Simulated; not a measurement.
# C3H3FZn: results and run times by method

C3H3FZn has 8 atoms, and is taken here with a charge of +1 and with spin multiplicity 2. A run at the LC-ωPBE/def2-TZVPD level (229 basis functions) finished in 21 s, on 4 threads of an Intel Xeon 6975P-C (Granite Rapids).

Neighbour distances: Zn–C 1.98 to 2.31 Å, C–F 1.33 Å, C–C 1.35 to 1.50 Å, C–H 1.09 Å. Single points with forces, run with an electronic-structure code. Settings: unrestricted. Hardware for each run: 4 threads of an Intel Xeon 6975P-C (Granite Rapids).
- LC-ωPBE (def2-TZVPD, 229 functions): 21 s; energy −1994.63491 hartree
- r²SCAN0 (def2-mTZVP, 118 functions): 47 s; energy −1994.80657 hartree

No cost ratio is given, since the runs differ in settings.

The LC-ωPBE/def2-TZVPD run was launched with `dft run in.yaml --threads 4 --pin off --events-out ev --progress --plain --max-ram 10444MiB`.

Times are wall-clock times, each measured once on a shared host, where other jobs can slow it. The times of the program are those of a development build of December 2026. Unless noted, its times include a search for a lower state from other starts. Results belong to these settings; their convergence is not shown here.
